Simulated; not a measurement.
# Timings for C2H2AlLi: r²SCAN and PBE0

C2H2AlLi (SMILES [Li][C]#[C][AlH2]) has 6 atoms, and is taken here as neutral and with spin multiplicity 3, which need not be its ground state. A run at the PBE0/def2-TZVPD level (152 basis functions) finished in 33 s, on 2 threads of an Arm Neoverse V1.

Neighbour distances: Al–C 1.89 Å, C–C 1.24 Å, Li–C 1.89 Å, Al–H 1.59 Å. Single point, computed with an electronic-structure code. Settings: def2-TZVPD (152 functions); unrestricted. PBE0 took 33 s on 2 threads of an Arm Neoverse V1. Result: energy −326.95942 hartree.

Another geometry was used too. Neighbour distances: Al–C 1.93 Å, C–C 1.23 Å, Li–C 1.86 Å, Al–H 1.56 Å. Single point, run with an electronic-structure code. Settings: def2-SVP (65 functions); unrestricted; no search from other starts. r²SCAN-D4 took 4.2 s on 2 threads of an Arm Neoverse V1. Result: energy −326.93633 hartree.

The PBE0/def2-TZVPD run was launched with `dft run input.yaml --threads 2 --pin off --max-ram 4350MiB --events-out events.jsonl --progress --plain --runs-dir runs`.

Each time is the wall time of a single run on a shared host, where other jobs can slow it. The times of the program are those of a development build of December 2026. Unless noted, its times include a search for a lower state from other starts. The results hold for the settings shown, and need not be converged.
